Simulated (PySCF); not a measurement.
# C3H8BN at 2 levels of theory: results, times and hardware

C3H8BN (SMILES [H]N=CB(C)C) has 13 atoms, and is taken here as neutral and with spin multiplicity 1. A TDDFT calculation at the PBE0/def2-SVPD level (164 basis functions) took 16 s in PySCF, on 1 thread of an Arm Neoverse V2.

Neighbour distances: C–N 1.27 Å, B–C 1.57 to 1.58 Å, N–H 1.02 Å, C–H 1.09 to 1.10 Å. TDDFT calculations with polarisability, computed with PySCF 2.14.0 (with in-house routines). Settings: density fitting.
- BLYP (6-31G, 61 functions; 6 singlets and 5 triplets): 6.2 s on 1 thread of an AMD EPYC 7B13 (Zen 3); lowest singlet excitation 3.41 eV, HOMO–LUMO gap 3.20 eV
- PBE0 (def2-SVPD, 164 functions; 6 singlets and 2 triplets; also fields on a grid): 16 s on 1 thread of an Arm Neoverse V2; lowest singlet excitation 4.34 eV, HOMO–LUMO gap 5.85 eV

No ratio is drawn from the two times, since the runs differ in hardware and settings.

Times are wall-clock times, each measured once on a host shared with other jobs, which makes it rough. Results belong to these settings; their convergence is not shown here.
